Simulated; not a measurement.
# How long does CCSD(T) take for Al2NH3F?

Al2NH3F has 7 atoms, and is taken here with a charge of +1 and with spin multiplicity 1. A run at the CCSD(T)/def2-TZVP level (154 basis functions) finished in 67 s, on 1 thread of an AMD EPYC (Zen 3). Every run below took under five minutes.

Neighbour distances include: Al–Al 2.70 Å, Al–F 1.86 Å, Al–N 1.80 Å, Al–H 1.56 Å. Single points, run with an electronic-structure code. Each one ran with 1 thread of an AMD EPYC (Zen 3).

| Method | Basis | Energy (hartree) | Correlation energy (hartree) | HOMO–LUMO gap (eV) | Wall time | Notes |
| --- | --- | --- | --- | --- | --- | --- |
| PBE0 | def2-TZVPD (190 functions) | −640.83091 | – | 7.30 | 22 s | also forces |
| CCSD(T) | def2-TZVP (154 functions) | −640.09076 | −0.62567 | – | 67 s | 12 frozen orbitals |

No cost ratio is given, since the runs differ in settings.

The CCSD(T)/def2-TZVP run was launched with `dft run input.yaml --threads 1 --pin off --max-ram 2610MiB --events-out events.jsonl --progress --plain --runs-dir runs`.

Each time is the wall time of a single run on a shared host, where other jobs can slow it. The times of the program are those of a development build of December 2026. Unless noted, its times include a search for a lower state from other starts. Results belong to these settings; their convergence is not shown here.
